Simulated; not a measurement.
# How long does r²SCAN take for Cs2KZrOF5?

The system is a crystal of composition Cs2KZrOF5. A run at the r²SCAN level (10 atoms, 6×6×6 k mesh) took 62 s, on 2 threads of an Arm Neoverse V1. Every run below took under five minutes.

Cell: 10 atoms, space group I4mm, edges of 6.679, 6.679 and 6.708 Å, angles of 119.9°, 119.9° and 90°, 21.25 Å³ per atom. Single points with forces, stress, Bader charges and fields on a grid, computed with an electronic-structure code. Settings: plane waves to 500 eV with PAW; a 6×6×6 k mesh; no spin polarisation. Each one ran with 2 threads of an Arm Neoverse V1.

| Method | Gap (eV) | Pressure (GPa) | Largest force (eV/Å) | Wall time |
| --- | --- | --- | --- | --- |
| PBE | 4.90 | −0.9 | 0.813 | 58 s |
| r²SCAN | 5.37 | −2.9 | 1.073 | 62 s |

No cost ratio is given, since the runs differ in settings. The gap is 0.47 eV wider with r²SCAN than with PBE. The forces show that the atoms are well away from equilibrium.

The r²SCAN run was launched with `dft run input.yaml --threads 2 --pin off --max-ram 4096MiB --backend cpu --events-out ev --progress --plain --runs-dir out`.

Each time is the wall time of a single run on a shared host, where other jobs can slow it. The times of the program are those of a development build of December 2026. Gaps are read on the k mesh, which can miss the band edges. Results belong to these settings; their convergence is not shown here.
